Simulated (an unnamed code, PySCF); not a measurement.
# CCSD(T) for SO

SO has 2 atoms, and is taken here with a charge of +1 and with spin multiplicity 2. A run at the CCSD(T)/aug-cc-pVTZ level (96 basis functions) finished in PySCF.

Neighbour distances: S–O 1.64 Å. Single points, run with the unnamed code. Each run used 1 thread of an Arm Neoverse V2.

| Method | Basis | Energy (hartree) | Correlation energy (hartree) | Wall time | Notes |
| --- | --- | --- | --- | --- | --- |
| BLYP | def2-QZVPP (127 functions) | −473.02875 | – | 3.1 s | unrestricted |
| PBE | def2-QZVPP (127 functions) | −472.77598 | – | 3.0 s | unrestricted |
| B97M-V | def2-QZVPP (127 functions) | −472.86614 | – | 25 s | unrestricted |
| r²SCAN | def2-QZVPP (127 functions) | −472.94021 | – | 19 s | unrestricted |
| HF | def2-QZVPP (127 functions) | −472.02759 | – | 9.5 s | unrestricted |
| B3LYP | def2-QZVPP (127 functions) | −473.01803 | – | 7.5 s | unrestricted |
| PBE0 | def2-QZVPP (127 functions) | −472.77614 | – | 7.0 s | unrestricted |
| ωB97M-V | def2-QZVPP (127 functions) | −472.95653 | – | 18 s | unrestricted |
| B2PLYP | def2-QZVPP (127 functions) | −472.83066 | – | 12 s | 6 frozen orbitals; unrestricted |
| MP2 | 6-31G (22 functions) | −471.99978 | −0.18110 | 0.39 s | 6 frozen orbitals; restricted open-shell; density fitting |
| full CI | 6-31G (22 functions) | −472.06562 | – | 8.9 min | 6 frozen orbitals; restricted open-shell |

No ratio to PBE/def2-QZVPP is drawn for the higher levels, because of different settings or searches for a lower state. ⟨S²⟩ of the unrestricted determinant reaches 1.59, against 0.75 for a pure spin state.

Another geometry was used too. Neighbour distances: S–O 1.43 Å. Single points, run with PySCF 2.14.0 (with in-house routines). Settings: unrestricted. Each run used 1 thread of an Arm Neoverse V1.

| Method | Basis | Energy (hartree) | Correlation energy (hartree) | Notes |
| --- | --- | --- | --- | --- |
| HF | aug-cc-pVTZ (96 functions) | −472.02592 | – | density fitting |
| B3LYP-D3(BJ) | ma-def2-TZVP (76 functions) | −473.04427 | – | density fitting |
| MP2 | aug-cc-pVTZ (96 functions) | −472.41844 | −0.39239 | 6 frozen orbitals |
| CCSD(T) | aug-cc-pVTZ (96 functions) | −472.44380 | −0.41775 | 6 frozen orbitals |

No ratio to HF/aug-cc-pVTZ is drawn for B3LYP-D3(BJ)/ma-def2-TZVP, MP2/aug-cc-pVTZ or CCSD(T)/aug-cc-pVTZ, since the runs differ in settings. MP2/aug-cc-pVTZ gives 94 % of the correlation energy of CCSD(T)/aug-cc-pVTZ.

Another geometry was used too. Neighbour distances: S–O 1.48 Å. Single point, run with the unnamed code. Settings: def2-TZVPD (86 functions); restricted open-shell; scalar-relativistic; low accuracy setting. RPA@HSE06 (no frozen orbitals) took 4.5 s on 1 thread of an Arm Neoverse V1. Result: energy −473.74153 hartree, correlation energy −0.73582 hartree.

The RPA@HSE06/def2-TZVPD run was launched with `dft run input.yaml --threads 1 --pin off --max-ram 2610MiB --events-out events.jsonl --progress --plain --runs-dir runs`.

Times are wall-clock times, each measured once on a host shared with other jobs, which makes it rough. The times of the unnamed code are those of a development build of December 2026. Unless noted, its times include a search for a lower state from other starts. Results belong to these settings; their convergence is not shown here.
